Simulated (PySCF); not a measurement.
# C7H10S at 2 levels of theory: results, times and hardware

C7H10S has 18 atoms, and is taken here as neutral and with spin multiplicity 1. A run at the B3LYP/def2-SVP level (166 basis functions) finished in 12 s in PySCF, on 1 thread of an Intel Xeon Platinum 8581C (Emerald Rapids). Every run below took under a minute.

Neighbour distances: C–S 1.63 Å, C–C 1.47 to 1.87 Å, C–H 1.08 to 1.09 Å. Single point, run with PySCF 2.14.0 (with in-house routines). Settings: def2-SVP (166 functions); density fitting; continuum solvent, acetonitrile. B3LYP took 12 s on 1 thread of an Intel Xeon Platinum 8581C (Emerald Rapids). Result: energy −670.55562 hartree, HOMO–LUMO gap 3.99 eV, dipole 3.77 D.

The geometry is the same as above. NMR calculation with field gradients, run with PySCF 2.14.0 (with in-house routines). Settings: pcSseg-1 (193 functions); density fitting; continuum solvent, acetonitrile. KT2 took 28 s on 1 thread of an Intel Xeon Platinum 8581C (Emerald Rapids). Result: mean C shielding 104.1 ppm, mean H shielding 28.98 ppm, HOMO–LUMO gap 2.40 eV.

Each time is the wall time of a single run on a host shared with other jobs, which makes it rough. Results belong to these settings; their convergence is not shown here.
